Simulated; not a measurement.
# Timings for LiAl2H3S: PBE, CCSD(T) and more

LiAl2H3S has 7 atoms, and is taken here as neutral and with spin multiplicity 1. A run at the CCSD(T)/def2-TZVPP level (187 basis functions) finished in 18 s, on 2 threads of an Intel Xeon Platinum 8488C (Sapphire Rapids). Every run below took under a minute.

Neighbour distances include: Al–S 2.27 to 2.34 Å, Al–Al 2.90 Å, Li–S 2.26 Å, Li–Al 2.58 Å. Single points, computed with an electronic-structure code. Settings: def2-TZVPP (187 functions). Each one ran with 2 threads of an Intel Xeon Platinum 8488C (Sapphire Rapids).

| Method | Energy (hartree) | Correlation energy (hartree) | HOMO–LUMO gap (eV) | Wall time | Notes |
| --- | --- | --- | --- | --- | --- |
| PBE-D4 | −892.03735 | – | – | 1.6 s |  |
| r²SCAN-D4 | −892.41751 | – | – | 2.9 s |  |
| B3LYP-D4 | −892.58923 | – | – | 2.1 s |  |
| PBE0-D4 | −892.12177 | – | 4.22 | 2.1 s |  |
| ωB97M-V | −892.43788 | – | – | 6.5 s |  |
| CCSD(T) | −891.13812 | −0.44713 | – | 18 s | 15 frozen orbitals |

On like hardware and at like settings, r²SCAN-D4 took about 1.7 times as long as PBE-D4, ωB97M-V about 3.9 times and CCSD(T) about 11 times.

The CCSD(T) run was launched with `dft run in.yaml --threads 2 --pin off --events-out ev --progress --plain --max-ram 4352MiB`.

Each time is the wall time of a single run on a shared host, where other jobs can slow it. The times of the program are those of a development build of December 2026. Unless noted, its times include a search for a lower state from other starts. The results hold for the settings shown, and need not be converged.
